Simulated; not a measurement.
# CH6BNSi at 11 levels of theory: results, times and hardware

CH6BNSi has 10 atoms, and is taken here as neutral and with spin multiplicity 1. A run at the CCSD(T)/def2-TZVPP level (219 basis functions) finished in 62 s, on 2 threads of an Arm Neoverse V2. Every run below took under five minutes.

Neighbour distances include: B–Si 2.03 Å, C–N 1.16 Å, B–C 1.50 Å, Si–H 1.49 Å. Single points, computed with an electronic-structure code. Each one ran with 2 threads of an Arm Neoverse V2.

| Method | Basis | Energy (hartree) | Correlation energy (hartree) | HOMO–LUMO gap (eV) | Dipole (D) | Wall time | Notes |
| --- | --- | --- | --- | --- | --- | --- | --- |
| LDA | def2-TZVPP (219 functions) | −408.53059 | – | 4.52 | – | 1.2 s |  |
| BLYP-D4 | def2-TZVPP (219 functions) | −410.78368 | – | 4.50 | – | 2.6 s |  |
| B97M-V | def2-TZVPP (219 functions) | −410.75007 | – | 5.06 | – | 9.5 s |  |
| r²SCAN-D4 | def2-TZVPP (219 functions) | −410.72179 | – | 5.01 | 4.45 | 4.4 s | also forces |
| CAM-B3LYP-D4 | def2-TZVPP (219 functions) | −410.76235 | – | 8.83 | – | 3.1 s |  |
| HSE06-D4 | def2-TZVPP (219 functions) | −410.53529 | – | 5.77 | – | 2.8 s |  |
| PBE0-D4 | def2-TZVPP (219 functions) | −410.54961 | – | 6.54 | – | 2.8 s |  |
| B2PLYP | def2-TZVPP (219 functions) | −410.58916 | – | – | – | 4.7 s | 8 frozen orbitals |
| MP2 | def2-QZVPP (421 functions) | −410.08645 | −0.64067 | – | – | 18 s | 8 frozen orbitals |
| RPA@PBE | def2-TZVPP (219 functions) | −410.42486 | −1.04354 | – | – | 4.7 s | 8 frozen orbitals |
| CCSD(T) | def2-TZVPP (219 functions) | −410.10274 | −0.67128 | – | – | 62 s | 8 frozen orbitals |

On like hardware and at like settings, B2PLYP/def2-TZVPP took about 3.7 times as long as LDA/def2-TZVPP, RPA@PBE/def2-TZVPP about 3.7 times and CCSD(T)/def2-TZVPP about 49 times. No ratio to LDA/def2-TZVPP is drawn for r²SCAN-D4/def2-TZVPP or MP2/def2-QZVPP, since the runs differ in settings.

The CCSD(T)/def2-TZVPP run was launched with `dft run in.yaml --threads 2 --pin off --events-out ev --progress --plain --max-ram 4352MiB`.

Each time is the wall time of a single run on a host shared with other jobs, which makes it rough. The program was a development build of December 2026, and later builds may differ in speed. Unless noted, its times include a search for a lower state from other starts. Results belong to these settings; their convergence is not shown here.
